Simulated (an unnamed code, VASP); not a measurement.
Timings for Ba7VSn8O24: HSE06

The system is a supercell of composition Ba7VSn8O24 with a charge of −1 per cell. A run at the HSE06 level (40 atoms, 1×1×1 shifted k mesh) took 57 s in the unnamed code, on one NVIDIA H100 GPU and 2 threads of an AMD EPYC 7R13 (Zen 3).

Cell: 40 atoms, edges of 8.244 Å, angles of 90°, 14.01 Å³ per atom. Single point with forces, populations and analysis of states, computed with the unnamed code. Settings: plane waves to 420 eV with PAW; a 1×1×1 shifted k mesh; no spin polarisation; symmetry off. HSE06 took 57 s on one NVIDIA H100 GPU and 2 threads of an AMD EPYC 7R13 (Zen 3). Result: gap 1.29 eV, largest force 0.471 eV/Å.

At one k point in this cell, the results of HSE06 may be off.

Starting cell: 40 atoms, edges of 8.244 Å, angles of 90°, 14.01 Å³ per atom. Its atoms' positions may differ from those above. Relaxation of the atoms, computed with VASP 6.6.1. Further output: populations. Settings: plane waves to 520 eV with PAW (Ba_sv, O, Sn_d, V_sv); a 1×1×1 shifted k mesh; spin-polarised; symmetry off; PBEsol. Result: net moment 2.21 μB.

The HSE06 run was launched with:
    dft run in.yaml --threads 2 --pin off --max-ram 30400MiB --runs-dir r --events-out ev --progress --plain --backend cuda --devices 0, --max-vram 18GiB

Each time is the wall time of a single run on a shared host, where other jobs can slow it. Other jobs may have used the GPU too. The unnamed code was a development build of December 2026, and later builds may differ in speed. Gaps lie between the cell's highest filled and lowest empty level on the k mesh. The 1×1×1 mesh is coarse, and a denser one would cost more. Results belong to these settings; their convergence is not shown here.
